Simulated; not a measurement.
What PBE and PBE0 cost for Zn6O6

Zn6O6 has 12 atoms, and is taken here with a charge of +1 and with spin multiplicity 2. A run at the PBE0-D4/def2-TZVP level (474 basis functions) took 14 s, on one NVIDIA H100 GPU and 2 threads of an AMD EPYC 7R13 (Zen 3). Every run below took under a minute.

Neighbour distances: Zn–Zn 2.63 to 2.99 Å, Zn–O 1.91 to 2.09 Å. Single points, computed with an electronic-structure code. Settings: def2-TZVP (474 functions); unrestricted; no search from other starts; density fitting. Each run used one NVIDIA H100 GPU and 2 threads of an AMD EPYC 7R13 (Zen 3).

Method   Energy (hartree)  Wall time  Notes
PBE-D4   −11125.81675      13 s       started from an earlier run
PBE0-D4  −11125.86648      14 s
ωB97X-V  −11126.64751      27 s       started from an earlier run

No ratio to PBE-D4 is drawn for PBE0-D4 or ωB97X-V, because of different settings or a start from an earlier run.

The PBE0-D4 run was launched with:
    dft run in.yaml --threads 2 --pin off --events-out ev --progress --plain --max-ram 22528MiB --backend cuda --devices 0, --max-vram 18GiB

Each time is the wall time of a single run on a shared host, where other jobs can slow it. Other jobs may have used the GPU too. The times of the program are those of a development build of December 2026. Results belong to these settings; their convergence is not shown here.
